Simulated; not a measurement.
# In32SO47: results and run times by method

The system is a supercell of composition In32SO47 with a charge of +1 per cell. A run at the HSE06 level (80 atoms, 1×1×1 k mesh) finished in 40 s, on one NVIDIA H100 GPU and 4 threads of an AMD EPYC 7R13 (Zen 3), building on an earlier run.

Cell: 80 atoms, edges of 10.289 Å, angles of 90°, 13.61 Å³ per atom. Single points with forces, computed with an electronic-structure code. Settings: a 1×1×1 k mesh; spin-polarised; total moment held. Each run used one NVIDIA H100 GPU and 4 threads of an AMD EPYC 7R13 (Zen 3).
- PBE (plane waves to 420 eV with PAW (an earlier set); started from an earlier run): 2.1 s; gap 0.66 eV, largest force 0.030 eV/Å, net moment 1.00 μB
- r²SCAN (plane waves to 500 eV with PAW (an earlier set)): 3.5 s; gap 1.02 eV, largest force 0.178 eV/Å, net moment 1.00 μB
- HSE06 (plane waves to 420 eV with PAW (an earlier set); started from an earlier run; also populations, field gradients and analysis of states): 40 s; gap 1.90 eV, largest force 0.327 eV/Å, net moment 1.00 μB

No ratio to PBE is drawn for r²SCAN or HSE06, since the runs differ in settings. The gap is 1.24 eV wider with HSE06 than with PBE.

Each time is the wall time of a single run on a shared host, where other jobs can slow it. Other jobs may have used the GPU too. The times of the program are those of a development build of December 2026. With spin, its times can include a search for a lower state. Gaps lie between the cell's highest filled and lowest empty level on the k mesh. Results belong to these settings; their convergence is not shown here.
